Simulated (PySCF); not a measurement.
Timings for C6H11F3: ωB97X-D and PBE0

C6H11F3 (SMILES CC(C)C(C)C(F)(F)F) has 20 atoms, and is taken here as neutral and with spin multiplicity 1. An NMR calculation at the PBE0/pcSseg-1 level (208 basis functions) finished in 36 s in PySCF, on 1 thread of an Arm Neoverse V1. Every run below took under a minute.

Neighbour distances: C–F 1.34 Å, C–C 1.52 to 1.54 Å, C–H 1.10 Å. NMR calculations, computed with PySCF 2.14.0 (with in-house routines). Settings: pcSseg-1 (208 functions); density fitting. Each run used 1 thread of an Arm Neoverse V1.

Method   Mean C shielding (ppm)  Mean H shielding (ppm)  HOMO–LUMO gap (eV)  Wall time  Notes
PBE0     142.4                   30.09                   10.57               36 s       continuum solvent, tetrahydrofuran
ωB97X-D  142.2                   30.26                   14.25               44 s

No ratio is drawn from the two times, since the runs differ in settings.

Times are wall-clock times, each measured once on a shared host, where other jobs can slow it. The results hold for the settings shown, and need not be converged.
